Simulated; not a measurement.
# Si2PF: results and run times by method

Si2PF (SMILES F[Si][Si]#P) has 4 atoms, and is taken here as neutral and with spin multiplicity 3, which need not be its ground state. A run at the r²SCAN-D4/def2-SVP level (68 basis functions) finished in 3.3 s, on 1 thread of an Intel Xeon 6975P-C (Granite Rapids). Every run below took under ten seconds.

Neighbour distances: Si–P 2.10 Å, Si–Si 2.23 Å, Si–F 1.69 Å. Single points, run with an electronic-structure code. Settings: unrestricted. Each run used 1 thread of an Intel Xeon 6975P-C (Granite Rapids).
- r²SCAN-D4 (def2-SVP, 68 functions; no search from other starts): 3.3 s; energy −1019.59992 hartree
- HF (STO-3G, 32 functions): 1.0 s; energy −1005.99726 hartree

No cost ratio is given, since the runs differ in settings. ⟨S²⟩ of the unrestricted determinant reaches 2.72, against 2.00 for a pure spin state.

The r²SCAN-D4/def2-SVP run was launched with `dft run input.yaml --threads 1 --pin off --max-ram 2610MiB --events-out events.jsonl --progress --plain --runs-dir runs`.

Each time is the wall time of a single run on a host shared with other jobs, which makes it rough. The program was a development build of December 2026, and later builds may differ in speed. Unless noted, its times include a search for a lower state from other starts. Results belong to these settings; their convergence is not shown here.
